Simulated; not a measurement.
# CH4NS: results and run times by method

CH4NS (SMILES CN[S]) has 7 atoms, and is taken here as neutral and with spin multiplicity 2. A run at the CCSD(T)/def2-SVP level (66 basis functions) finished in 9.3 s, on 1 thread of an Intel Xeon at 2.5 GHz (Skylake/Cascade Lake). Every run below took under a minute.

Neighbour distances: N–S 1.64 Å, C–N 1.44 Å, N–H 1.02 Å, C–H 1.10 Å. Single points, run with an electronic-structure code. Settings: unrestricted. Each run used 1 thread of an Intel Xeon at 2.5 GHz (Skylake/Cascade Lake).

| Method | Basis | Energy (hartree) | Correlation energy (hartree) | Dipole (D) | Wall time | Notes |
| --- | --- | --- | --- | --- | --- | --- |
| PBE0 | def2-TZVPD (156 functions) | −493.21730 | – | 2.94 | 13 s | also forces |
| MP2 | def2-TZVPP (160 functions) | −492.73689 | −0.54105 | – | 12 s | 7 frozen orbitals |
| CCSD(T) | def2-SVP (66 functions) | −492.42319 | −0.47706 | – | 9.3 s | 7 frozen orbitals |

No ratio to PBE0/def2-TZVPD is drawn for MP2/def2-TZVPP or CCSD(T)/def2-SVP, since the runs differ in settings.

Another geometry was used too. Neighbour distances: N–S 1.63 Å, C–N 1.43 Å, N–H 1.01 Å, C–H 1.09 Å. Single point, computed with an electronic-structure code. Settings: def2-SVP (66 functions); unrestricted; no search from other starts. r²SCAN-D4 took 4.5 s on 1 thread of an Intel Xeon at 2.5 GHz (Skylake/Cascade Lake). Result: energy −493.13544 hartree.

The CCSD(T)/def2-SVP run was launched with `dft run input.yaml --threads 1 --pin off --max-ram 2610MiB --events-out events.jsonl --progress --plain --runs-dir runs`.

Times are wall-clock times, each measured once on a shared host, where other jobs can slow it. The times of the program are those of a development build of December 2026. Unless noted, its times include a search for a lower state from other starts. The results hold for the settings shown, and need not be converged.
